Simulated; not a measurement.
# C6H20CoN4 at 7 levels of theory: results, times and hardware

C6H20CoN4 has 31 atoms, and is taken here with a charge of +2 and with spin multiplicity 4, which need not be its ground state. A run at the RPA@PBE/def2-TZVP level (475 basis functions) took 19 s, on one NVIDIA H100 GPU and 2 threads of an AMD EPYC 7R13 (Zen 3), building on an earlier run. Every run below took under a minute.

Neighbour distances include: Co–N 2.05 Å, C–N 1.50 Å, C–C 1.53 Å, N–H 1.03 to 1.04 Å. Single points, computed with an electronic-structure code. Settings: def2-TZVP (475 functions); unrestricted; no search from other starts; started from an earlier run. Hardware for each run: one NVIDIA H100 GPU and 2 threads of an AMD EPYC 7R13 (Zen 3).

| Method | Energy (hartree) | Correlation energy (hartree) | Wall time | Notes |
| --- | --- | --- | --- | --- |
| PBE-D4 | −1841.39276 | – | 9.0 s | density fitting |
| r²SCAN-D4 | −1841.93362 | – | 8.5 s | density fitting |
| PBE0-D4 | −1841.45818 | – | 8.5 s | density fitting; also forces |
| ωB97M-V | −1841.90439 | – | 23 s | density fitting |
| ωB97X-V | −1841.93130 | – | 12 s | density fitting |
| MP2 | −1840.17312 | −2.32569 | 13 s | 15 frozen orbitals |
| RPA@PBE | −1841.38757 | −3.75989 | 19 s | 15 frozen orbitals |

No ratio to PBE-D4 is drawn for the higher levels, because of different settings or a start from an earlier run.

The RPA@PBE run was launched with `dft run in.yaml --threads 2 --pin off --events-out ev --progress --plain --max-ram 32768MiB --backend cuda --devices 0, --max-vram 18GiB`.

Times are wall-clock times, each measured once on a shared host, where other jobs can slow it. Other jobs may have used the GPU too. The program was a development build of December 2026, and later builds may differ in speed. The results hold for the settings shown, and need not be converged.
